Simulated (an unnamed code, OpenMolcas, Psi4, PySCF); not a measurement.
GaF: results and run times by method

GaF has 2 atoms, and is taken here as neutral and with spin multiplicity 1. A run at the CCSDT(Q)/cc-pVTZ level (73 basis functions) took 29 s in the unnamed code, on 1 thread of an Arm Neoverse V1.

Neighbour distances: Ga–F 1.76 Å. Single points, computed with the unnamed code.

Method    Basis                       Energy (hartree)  Correlation energy (hartree)  HOMO–LUMO gap (eV)  Wall time  Hardware                         Notes
LDA       cc-pVTZ (73 functions)      −2021.16503       –                             –                   0.51 s     1 thread, Arm Neoverse V1
PBE       cc-pVTZ (73 functions)      −2024.44202       –                             4.62                0.81 s     1 thread, Arm Neoverse V1
r²SCAN    cc-pVTZ (73 functions)      −2024.77056       –                             –                   2.1 s      1 thread, Arm Neoverse V1
HF        cc-pVTZ (73 functions)      −2022.82100       –                             –                   1.3 s      1 thread, Arm Neoverse V1        unrestricted
B3LYP     cc-pVTZ (73 functions)      −2024.88123       –                             –                   0.99 s     1 thread, Arm Neoverse V1
PBE0      cc-pVTZ (73 functions)      −2024.47561       –                             6.40                0.90 s     1 thread, Arm Neoverse V1
ωB97M-V   cc-pVTZ (73 functions)      −2024.70312       –                             10.31               3.7 s      1 thread, Arm Neoverse V1
B2PLYP    cc-pVTZ (73 functions)      −2024.36725       –                             –                   2.0 s      1 thread, Arm Neoverse V1        15 frozen orbitals
MP2       6-31G (38 functions)        −2022.72987       −0.32787                      –                   0.34 s     1 thread, Arm Neoverse V1        10 frozen orbitals
RPA@PBE   cc-pVTZ (73 functions)      −2023.27000       −0.48526                      –                   1.8 s      1 thread, Arm Neoverse V1        15 frozen orbitals
CCSD(T)   cc-pVTZ (73 functions)      −2023.14776       −0.32676                      –                   1.2 s      1 thread, Arm Neoverse V1        15 frozen orbitals
CCSD(T)   def2-QZVPP (146 functions)  −2023.18864       −0.35319                      –                   13 s       1 thread, Arm Neoverse N1        15 frozen orbitals
BCCD(T)   cc-pVTZ (73 functions)      −2023.14795       −0.32696                      –                   1.4 s      1 thread, Arm Neoverse V1        15 frozen orbitals
CCSDT     6-31G (38 functions)        −2038.03690       −0.32397                      –                   19 s       1 thread, Arm Neoverse V1        10 frozen orbitals; scalar-relativistic; also forces
CCSDT(Q)  cc-pVTZ (73 functions)      −2023.14834       −0.32734                      –                   29 s       1 thread, Arm Neoverse V1        15 frozen orbitals
CCSDTQ    cc-pVDZ (41 functions)      −2022.96684       −0.25246                      –                   3.7 min    1 thread, Intel Xeon at 2.5 GHz  15 frozen orbitals

At the same numerical settings on the same kind of machine, RPA@PBE/cc-pVTZ took about 0.85 times as long as r²SCAN/cc-pVTZ, CCSD(T)/cc-pVTZ about 0.56 times and CCSDT(Q)/cc-pVTZ about 13 times. A ratio under one can come from fewer iterations or a quieter host. No ratio to r²SCAN/cc-pVTZ is drawn for some of the others, because of different hardware or settings or a very short run. CCSDT(Q)/cc-pVTZ lies 0.58 millihartree below CCSD(T)/cc-pVTZ. A busy host probably lengthened the run of CCSDTQ/cc-pVDZ.

Another geometry was used too. Neighbour distances: Ga–F 1.79 Å. Single points, computed with PySCF 2.14.0.

Method     Basis                       Energy (hartree)  Correlation energy (hartree)  HOMO–LUMO gap (eV)  Dipole (D)  Hardware                         Notes
PBE        def2-TZVPPD (94 functions)  −2024.41762       –                             4.64                2.21        1 thread, Arm Neoverse V1
r²SCAN     def2-TZVPPD (94 functions)  −2024.74362       –                             5.09                2.16        1 thread, Arm Neoverse V1
PBE0       def2-TZVPPD (94 functions)  −2024.44861       –                             6.42                2.31        1 thread, Arm Neoverse V1
B2PLYP     def2-TZVPPD (94 functions)  −2024.38807       –                             –                   –           1 thread, Arm Neoverse V1        10 frozen orbitals
MP2        STO-6G (23 functions)       −2011.62104       −0.07234                      –                   –           1 thread, AMD EPYC 9R45 (Zen 5)  10 frozen orbitals
CISD       STO-6G (23 functions)       −2011.66023       −0.11152                      –                   –           1 thread, AMD EPYC 9R45 (Zen 5)  10 frozen orbitals
G₀W₀@PBE0  cc-pVDZ (41 functions)      –                 –                             10.91               –           1 thread, Arm Neoverse N1
CCSD(T)    def2-TZVPPD (94 functions)  −2023.26274       −0.47142                      –                   –           1 thread, Arm Neoverse V1        10 frozen orbitals

The GW gap is that between quasiparticle levels.

The geometry is the same as just above. Single points, run with Psi4 1.11. Settings: def2-TZVPPD (94 functions). Hardware for each run: 1 thread of an Intel Xeon at 2.5 GHz (Skylake/Cascade Lake).

Method      Energy (hartree)  Correlation energy (hartree)  HOMO–LUMO gap (eV)  Dipole (D)  Notes
revPBE      −2024.62886       –                             4.64                2.17
TPSS        −2024.79414       –                             4.78                2.15
HF          −2022.79132       –                             11.08               2.33
ωB97M-V     −2024.67631       –                             10.35               2.35
DSD-PBEP86  −2023.86674       –                             –                   –           10 frozen orbitals; density fitting for correlation
MP2         −2023.24863       −0.45731                      –                   –           10 frozen orbitals
MP3         −2023.23200       −0.44068                      –                   –           10 frozen orbitals
CCSD(T)     −2023.26274       −0.47142                      –                   –           10 frozen orbitals

MP2 gives 97 % of the correlation energy of CCSD(T).

The geometry is the same as just above. Single points, run with OpenMolcas 26.06. Settings: def2-TZVPPD (94 functions). Hardware for each run: 1 thread of an Arm Neoverse V1.

Method   Energy (hartree)  Correlation energy (hartree)  HOMO–LUMO gap (eV)  Dipole (D)  Notes
PBE      −2024.41762       –                             4.64                2.21        also forces
r²SCAN   −2024.74355       –                             5.09                2.16        also forces
HF       −2022.79132       –                             11.08               2.33        also forces
PBE0     −2024.44862       –                             6.42                2.31        also forces
B2PLYP   −2024.38807       –                             –                   –           10 frozen orbitals
MP2      −2023.24863       −0.45731                      –                   –           10 frozen orbitals
CCSD(T)  −2023.26274       −0.47142                      –                   –           10 frozen orbitals

MP2 gives 97 % of the correlation energy of CCSD(T).

The CCSDT(Q)/cc-pVTZ run was launched with:
    dft run in.yaml --threads 1 --pin off --events-out ev --progress --plain --max-ram 2393MiB

Each time is the wall time of a single run on a shared host, where other jobs can slow it. The times of the unnamed code are those of a development build of December 2026. Unless noted, its times include a search for a lower state from other starts. The results hold for the settings shown, and need not be converged.
